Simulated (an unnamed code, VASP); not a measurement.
What r²SCAN cost for RuTeSe

The system is a crystal of composition RuTeSe. A relaxation of cell and atoms at the r²SCAN+rVV10 level (6 atoms, 6×6×6 k mesh) took 2.5 min in the unnamed code, on 2 threads of an Arm Neoverse V1.

Starting cell: 6 atoms, space group R-3m, edges of 8.399 Å, angles of 29.2°, 20.78 Å³ per atom. Relaxation of cell and atoms, run with the unnamed code. Further output: fields on a grid. Settings: plane waves to 500 eV with PAW; a 6×6×6 k mesh; no spin polarisation. r²SCAN+rVV10 took 2.5 min on 2 threads of an Arm Neoverse V1. Result: relaxed volume 21.51 Å³/atom, gap 0.02 eV.

Another cell: 6 atoms, space group R-3m, edges of 8.425 Å, angles of 29.1°, 20.82 Å³ per atom. Single point with forces and stress, run with VASP 6.6.1. Settings: plane waves to 500 eV with PAW (Ru_pv, Se, Te); a 6×6×6 k mesh; no spin polarisation; PBEsol. Result: no gap, pressure 0.0 GPa, largest force 0.026 eV/Å.

The r²SCAN+rVV10 run was launched with:
    dft run input.yaml --threads 2 --pin off --max-ram 2211MiB --backend cpu --events-out ev --progress --plain --runs-dir out

Times are wall-clock times, each measured once on a host shared with other jobs, which makes it rough. The times of the unnamed code are those of a development build of December 2026. Gaps are read on the k mesh, which can miss the band edges. Results belong to these settings; their convergence is not shown here.
